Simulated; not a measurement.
What PBE and PBE0 cost for B4H4S

B4H4S has 9 atoms, and is taken here as neutral and with spin multiplicity 3, which need not be its ground state. A run at the PBE0-D4/def2-TZVP level (185 basis functions) finished in 1.7 min, on 4 threads of an Intel Xeon at 2.5 GHz.

Neighbour distances: B–S 1.88 Å, B–B 1.65 to 1.87 Å, B–H 1.19 to 1.20 Å. Single points, computed with an electronic-structure code. Settings: def2-TZVP (185 functions); unrestricted; no search from other starts. Each run used 4 threads of an Intel Xeon at 2.5 GHz.

Method     Energy (hartree)  Wall time  Notes
PBE-D4     −499.56436        23 s       started from an earlier run
r²SCAN-D4  −499.80463        28 s       started from an earlier run
PBE0-D4    −499.61838        1.7 min

No ratio to PBE-D4 is drawn for r²SCAN-D4 or PBE0-D4, because of different settings or a start from an earlier run.

The PBE0-D4 run was launched with:
    dft run in.yaml --threads 4 --pin off --events-out ev --progress --plain --max-ram 3916MiB

Times are wall-clock times, each measured once on a host shared with other jobs, which makes it rough. The times of the program are those of a development build of December 2026. The results hold for the settings shown, and need not be converged.
